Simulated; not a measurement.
# The cost of calculations on C2H4F2O2Si

C2H4F2O2Si has 11 atoms, and is taken here with a charge of +1 and with spin multiplicity 2. A run at the CCSD(T)/def2-TZVPP level (284 basis functions) needed 28 s, on one NVIDIA H100 GPU and 2 threads of an AMD EPYC 7R13 (Zen 3).

Neighbour distances include: Si–F 1.57 to 1.58 Å, Si–O 1.66 Å, C–O 1.20 to 1.35 Å, C–C 1.49 Å. Single points, computed with an electronic-structure code. Settings: unrestricted. Hardware for each run: one NVIDIA H100 GPU and 2 threads of an AMD EPYC 7R13 (Zen 3).

| Method | Basis | Energy (hartree) | Correlation energy (hartree) | Wall time | Notes |
| --- | --- | --- | --- | --- | --- |
| PBE-D4 | def2-TZVPP (284 functions) | −717.66578 | – | 14 s |  |
| r²SCAN-D4 | def2-TZVPP (284 functions) | −718.03532 | – | 10 s |  |
| B3LYP-D4 | def2-TZVPP (284 functions) | −718.28045 | – | 8.0 s |  |
| PBE0-D4 | def2-TZVPP (284 functions) | −717.68743 | – | 6.5 s |  |
| ωB97M-V | def2-TZVPP (284 functions) | −718.10733 | – | 17 s |  |
| B2PLYP | def2-TZVPP (284 functions) | −717.86007 | – | 23 s | 11 frozen orbitals |
| MP2 | def2-QZVPP (532 functions) | −717.13421 | −1.44241 | 14 s | 11 frozen orbitals |
| CCSD(T) | def2-TZVPP (284 functions) | −717.07806 | −1.41653 | 28 s | 11 frozen orbitals |

No ratio to PBE-D4/def2-TZVPP is drawn for the higher levels, because of different settings or searches for a lower state.

The CCSD(T)/def2-TZVPP run was launched with `dft run in.yaml --threads 2 --pin off --events-out ev --progress --plain --max-ram 32768MiB --backend cuda --devices 0, --max-vram 18GiB`.

Each time is the wall time of a single run on a shared host, where other jobs can slow it. Other jobs may have used the GPU too. The program was a development build of December 2026, and later builds may differ in speed. Unless noted, its times include a search for a lower state from other starts. The results hold for the settings shown, and need not be converged.
